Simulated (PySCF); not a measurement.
# What PBE and B3LYP cost for Y2O3

Y2O3 has 5 atoms, and is taken here as neutral and with spin multiplicity 1. A run at the B3LYP level (104 basis functions) took 5.1 s in PySCF, on 2 threads of an Arm Neoverse V1, building on an earlier run.

Neighbour distances: Y–Y 2.73 Å, Y–O 2.06 Å. Single points with forces, run with PySCF 2.14.0. Settings: Y def2-SVP with ECP28, O def2-SVP (104 functions); density fitting; started from an earlier run. Each run used 2 threads of an Arm Neoverse V1.
- BP86: 5.9 s; energy −302.49750 hartree, HOMO–LUMO gap 2.14 eV
- PBE: 5.9 s; energy −302.17243 hartree, HOMO–LUMO gap 1.98 eV
- B3LYP: 5.1 s; energy −302.38822 hartree, HOMO–LUMO gap 3.26 eV
- PBE0: 5.0 s; energy −302.10782 hartree, HOMO–LUMO gap 3.75 eV

No ratio to PBE is drawn for B3LYP or PBE0, because of a start from an earlier run.

The B3LYP run was launched with `OMP_NUM_THREADS=2 python run.py`.

Times are wall-clock times, each measured once on a host shared with other jobs, which makes it rough. The results hold for the settings shown, and need not be converged.
